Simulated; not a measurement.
COTi at 12 levels of theory: results, times and hardware

COTi has 3 atoms, and is taken here as neutral and with spin multiplicity 7, which need not be its ground state. A run at the CCSDT(Q)/def2-TZVPP level (126 basis functions) finished in 5.3 min, on one NVIDIA H100 GPU and 2 threads of an AMD EPYC 7R13 (Zen 3). Every run below took under ten minutes.

Neighbour distances: Ti–C 2.02 Å, C–O 1.15 Å. Single points, computed with an electronic-structure code.

Method           Basis                       Energy (hartree)  Correlation energy (hartree)  Wall time  Hardware                                            Notes
PBE              def2-TZVPP (126 functions)  −962.16854        –                             17 s       1 × NVIDIA H100 + 2 threads, AMD EPYC 7R13 (Zen 3)  unrestricted
r²SCAN           def2-TZVPP (126 functions)  −962.43027        –                             36 s       1 × NVIDIA H100 + 2 threads, AMD EPYC 7R13 (Zen 3)  unrestricted
HF               def2-TZVPP (126 functions)  −960.96585        –                             50 s       1 thread, AMD EPYC 7R13 (Zen 3)                     unrestricted
HSE06            def2-TZVPP (126 functions)  −962.16499        –                             10 s       1 × NVIDIA H100 + 2 threads, AMD EPYC 7R13 (Zen 3)  unrestricted
PBE0             def2-TZVPP (126 functions)  −962.17803        –                             19 s       1 × NVIDIA H100 + 2 threads, AMD EPYC 7R13 (Zen 3)  unrestricted
ωB97M-V          def2-TZVPP (126 functions)  −962.39570        –                             32 s       1 × NVIDIA H100 + 2 threads, AMD EPYC 7R13 (Zen 3)  unrestricted
B2PLYP           def2-TZVPP (126 functions)  −962.15560        –                             15 s       1 × NVIDIA H100 + 2 threads, AMD EPYC 7R13 (Zen 3)  11 frozen orbitals; unrestricted
MP2              6-31G (47 functions)        −960.93179        −0.14569                      16 s       1 thread, Arm Neoverse V2                           11 frozen orbitals; restricted open-shell
RPA@PBE          def2-TZVPP (126 functions)  −961.57727        −0.72671                      8.5 s      1 × NVIDIA H100 + 2 threads, AMD EPYC 7R13 (Zen 3)  11 frozen orbitals; unrestricted
MRCISD+Q(14,11)  def2-SVP (59 functions)     −961.00738        –                             66 s       1 thread, Arm Neoverse V2                           frozen core; restricted open-shell
CCSD(T)          def2-TZVPP (126 functions)  −961.36172        −0.40565                      61 s       1 × NVIDIA H100 + 2 threads, AMD EPYC 7R13 (Zen 3)  11 frozen orbitals; unrestricted
CCSDT(Q)         def2-TZVPP (126 functions)  −961.36597        −0.40989                      5.3 min    1 × NVIDIA H100 + 2 threads, AMD EPYC 7R13 (Zen 3)  11 frozen orbitals; unrestricted

No ratio to PBE/def2-TZVPP is drawn for the higher levels, because of different hardware or settings or searches for a lower state. Some correlated runs don't start from the lowest Hartree–Fock determinant. CCSDT(Q)/def2-TZVPP lies 4.25 millihartree below CCSD(T)/def2-TZVPP. The T1 diagnostic reaches 0.053, so coupled cluster is less dependable here than usual. A busy host probably lengthened the runs of PBE/def2-TZVPP and CCSDT(Q)/def2-TZVPP.

The CCSDT(Q)/def2-TZVPP run was launched with:
    dft run in.yaml --threads 2 --pin off --events-out ev --progress --plain --max-ram 16896MiB --backend cuda --devices 0, --max-vram 18GiB

Times are wall-clock times, each measured once on a host shared with other jobs, which makes it rough. Other jobs may have used the GPU too. The times of the program are those of a development build of December 2026. Unless noted, its times include a search for a lower state from other starts. Results belong to these settings; their convergence is not shown here.
